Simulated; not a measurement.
Cu2Se3 at 3 levels of theory: results, times and hardware

Cu2Se3 has 5 atoms, and is taken here with a charge of −1 and with spin multiplicity 2. A run at the PBE0-D4/def2-TZVPD level (267 basis functions) took 34 s, on 4 threads of an Arm Neoverse V2. Every run below took under a minute.

Neighbour distances: Se–Se 2.47 Å, Cu–Se 2.39 to 2.74 Å, Cu–Cu 2.50 Å. Single points, run with an electronic-structure code. Settings: def2-TZVPD (267 functions); unrestricted; no search from other starts. Each one ran with 4 threads of an Arm Neoverse V2.

Method     Energy (hartree)  Wall time  Notes
PBE-D4     −10484.36042      15 s       started from an earlier run
r²SCAN-D4  −10485.84439      37 s       started from an earlier run
PBE0-D4    −10484.56066      34 s

No ratio to PBE-D4 is drawn for r²SCAN-D4 or PBE0-D4, because of different settings or a start from an earlier run. The highest filled level lies above zero in at least one run, where the extra charge is then held only by the finite basis.

The PBE0-D4 run was launched with:
    dft run in.yaml --threads 4 --pin off --events-out ev --progress --plain --max-ram 4787MiB

Times are wall-clock times, each measured once on a host shared with other jobs, which makes it rough. The program was a development build of December 2026, and later builds may differ in speed. The results hold for the settings shown, and need not be converged.
